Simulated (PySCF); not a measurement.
What PBE and B3LYP cost for C8H8O2S

C8H8O2S (SMILES COC(=O)c1ccc(S)cc1) has 19 atoms, and is taken here as neutral and with spin multiplicity 1. An NMR calculation at the B3LYP/pcSseg-1 level (234 basis functions) took 95 s in PySCF, on 1 thread of an Intel Xeon at 2.3 GHz.

Neighbour distances include: C–S 1.76 Å, C–O 1.21 to 1.42 Å, C–C 1.38 to 1.48 Å, S–H 1.33 Å. NMR calculations, computed with PySCF 2.14.0 (with in-house routines). Settings: pcSseg-1 (234 functions); density fitting. Hardware for each run: 1 thread of an Intel Xeon at 2.3 GHz.

Method  Mean C shielding (ppm)  Mean H shielding (ppm)  HOMO–LUMO gap (eV)  Wall time
PBE     54.6                    25.82                   3.47                2.2 min
B3LYP   50.8                    26.00                   4.90                95 s
PBE0    56.6                    25.79                   5.28                2.3 min

No ratio to PBE is drawn for B3LYP or PBE0, because of possibly different loads on the hosts. A busy host probably lengthened the runs of PBE, B3LYP and PBE0.

Each time is the wall time of a single run on a host shared with other jobs, which makes it rough. The results hold for the settings shown, and need not be converged.
